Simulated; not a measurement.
# What HF and r²SCAN cost for MoH2S2O2

MoH2S2O2 has 7 atoms, and is taken here as neutral and with spin multiplicity 1. A run at the r²SCAN-D4/def2-SVP level (105 basis functions) finished in 4.2 s, on 2 threads of an Arm Neoverse V1. Every run below took under ten seconds.

Neighbour distances include: Mo–S 2.14 to 2.27 Å, Mo–O 2.56 Å, S–O 1.47 Å, Mo–H 1.67 Å. Single points, computed with an electronic-structure code. Hardware for each run: 2 threads of an Arm Neoverse V1.

| Method | Basis | Energy (hartree) | HOMO–LUMO gap (eV) | Wall time | Notes |
| --- | --- | --- | --- | --- | --- |
| r²SCAN-D4 | def2-SVP (105 functions) | −1015.41247 | 0.04 | 4.2 s | no search from other starts; core potential |
| HF | STO-3G (57 functions) | −4870.55829 | – | 6.0 s |  |

No ratio is drawn from the two times, since the runs differ in settings.

The r²SCAN-D4/def2-SVP run was launched with `dft run input.yaml --threads 2 --pin off --max-ram 5220MiB --events-out events.jsonl --progress --plain --runs-dir runs`.

Each time is the wall time of a single run on a shared host, where other jobs can slow it. The program was a development build of December 2026, and later builds may differ in speed. Unless noted, its times include a search for a lower state from other starts. Results belong to these settings; their convergence is not shown here.
